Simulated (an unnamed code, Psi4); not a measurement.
# What CCSD(T) cost for GaH2SO

GaH2SO (SMILES [OH][Ga+][SH]) has 5 atoms, and is taken here with a charge of +1 and with spin multiplicity 1. A run at the CCSD(T)/def2-TZVPP level (149 basis functions) needed 25 s in the unnamed code, on 1 thread of an Intel Xeon Platinum 8375C (Ice Lake).

Neighbour distances: Ga–S 2.12 Å, Ga–O 1.71 Å, S–H 1.36 Å, O–H 0.97 Å. Single points, run with the unnamed code. Each one ran with 1 thread of an Intel Xeon Platinum 8375C (Ice Lake).
- PBE0 (def2-TZVPD, 158 functions; also forces): 4.8 s; energy −2398.81276 hartree, HOMO–LUMO gap 5.92 eV
- CCSD(T) (def2-TZVPP, 149 functions; 15 frozen orbitals): 25 s; energy −2397.29944 hartree, correlation energy −0.65435 hartree

No cost ratio is given, since the runs differ in settings.

Another geometry was used too. Neighbour distances: Ga–S 2.32 Å, Ga–O 1.87 Å, S–H 1.37 Å, O–H 0.98 Å. Single point, run with Psi4 1.11. Settings: pcseg-1 (69 functions); density fitting; BLYP-D3(BJ). Result: energy −2399.03913 hartree, HOMO–LUMO gap 0.53 eV.

Another geometry was used too. Neighbour distances: Ga–S 2.23 Å, Ga–O 1.69 Å, S–H 1.35 Å, O–H 0.96 Å. Single point, run with the unnamed code. Settings: def2-SVP (74 functions); no search from other starts. r²SCAN-D4 took 1.4 s on 1 thread of an Intel Xeon Platinum 8375C (Ice Lake). Result: energy −2398.72406 hartree, HOMO–LUMO gap 3.50 eV.

The CCSD(T)/def2-TZVPP run was launched with `dft run input.yaml --threads 1 --pin off --max-ram 2610MiB --events-out events.jsonl --progress --plain --runs-dir runs`.

Each time is the wall time of a single run on a host shared with other jobs, which makes it rough. The times of the unnamed code are those of a development build of December 2026. Unless noted, its times include a search for a lower state from other starts. The results hold for the settings shown, and need not be converged.
